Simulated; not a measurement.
# The cost of calculations on C5H4BrNO

C5H4BrNO (SMILES C=Nc1coc(Br)c1) has 12 atoms, and is taken here as neutral and with spin multiplicity 1. A run at the r²SCAN-D4/def2-SVP level (150 basis functions) finished in 0.72 s, on 4 threads of an AMD EPYC 9R45 (Zen 5). Every run below took under ten seconds.

Neighbour distances include: C–Br 1.86 Å, C–O 1.34 to 1.35 Å, C–N 1.26 to 1.37 Å, C–C 1.36 to 1.43 Å. Single points, computed with an electronic-structure code. Hardware for each run: 4 threads of an AMD EPYC 9R45 (Zen 5).
- r²SCAN-D4 (def2-SVP, 150 functions; no search from other starts): 0.72 s; energy −2896.27057 hartree
- HF (STO-3G, 57 functions): 0.14 s; energy −2861.52726 hartree

No ratio is drawn from the two times, since the runs differ in settings.

The r²SCAN-D4/def2-SVP run was launched with `dft run input.yaml --threads 4 --pin off --max-ram 7830MiB --events-out events.jsonl --progress --plain --runs-dir runs`.

Each time is the wall time of a single run on a shared host, where other jobs can slow it. The times of the program are those of a development build of December 2026. Unless noted, its times include a search for a lower state from other starts. Results belong to these settings; their convergence is not shown here.
